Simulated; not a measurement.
# The cost of calculations on ZnBH2Cl

ZnBH2Cl has 5 atoms, and is taken here as neutral and with spin multiplicity 1. A run at the CCSD(T)/def2-TZVPP level (165 basis functions) needed 25 s, on 2 threads of an Intel Xeon at 2.5 GHz. Every run below took under a minute.

Neighbour distances: Zn–B 2.46 Å, B–Cl 1.76 Å, B–H 1.19 Å. Single points, run with an electronic-structure code. Settings: def2-TZVPP (165 functions). Each one ran with 2 threads of an Intel Xeon at 2.5 GHz.

| Method | Energy (hartree) | Correlation energy (hartree) | HOMO–LUMO gap (eV) | Wall time | Notes |
| --- | --- | --- | --- | --- | --- |
| PBE-D4 | −2265.19110 | – | – | 3.3 s |  |
| r²SCAN-D4 | −2265.61767 | – | – | 7.0 s |  |
| B3LYP-D4 | −2265.77074 | – | – | 6.0 s |  |
| PBE0-D4 | −2265.24852 | – | 4.63 | 6.0 s |  |
| ωB97M-V | −2265.54337 | – | – | 13 s |  |
| CCSD(T) | −2263.99774 | −0.81712 | – | 25 s | 15 frozen orbitals |

At the same numerical settings on the same kind of machine, r²SCAN-D4 took about 2.1 times as long as PBE-D4, ωB97M-V about 3.9 times and CCSD(T) about 7.5 times.

The CCSD(T) run was launched with `dft run in.yaml --threads 2 --pin off --events-out ev --progress --plain --max-ram 4352MiB`.

Each time is the wall time of a single run on a shared host, where other jobs can slow it. The times of the program are those of a development build of December 2026. Unless noted, its times include a search for a lower state from other starts. Results belong to these settings; their convergence is not shown here.
